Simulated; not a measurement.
# What PBE and PBE0 cost for CSi3

CSi3 has 4 atoms, and is taken here with a charge of +1 and with spin multiplicity 2. A run at the PBE0-D4/def2-TZVP level (142 basis functions) needed 2.7 s, on 4 threads of an Arm Neoverse V2, building on an earlier run.

Neighbour distances: Si–Si 2.34 to 2.36 Å, Si–C 1.82 Å. Single points, run with an electronic-structure code. Settings: def2-TZVP (142 functions); unrestricted; no search from other starts; started from an earlier run. Each one ran with 4 threads of an Arm Neoverse V2.

| Method | Energy (hartree) | Wall time |
| --- | --- | --- |
| PBE-D4 | −905.68945 | 1.6 s |
| r²SCAN-D4 | −906.05331 | 5.5 s |
| PBE0-D4 | −905.74476 | 2.7 s |

No ratio to PBE-D4 is drawn for r²SCAN-D4 or PBE0-D4, because of a start from an earlier run.

The PBE0-D4 run was launched with `dft run in.yaml --threads 4 --pin off --events-out ev --progress --plain --max-ram 3916MiB`.

Each time is the wall time of a single run on a shared host, where other jobs can slow it. The program was a development build of December 2026, and later builds may differ in speed. The results hold for the settings shown, and need not be converged.
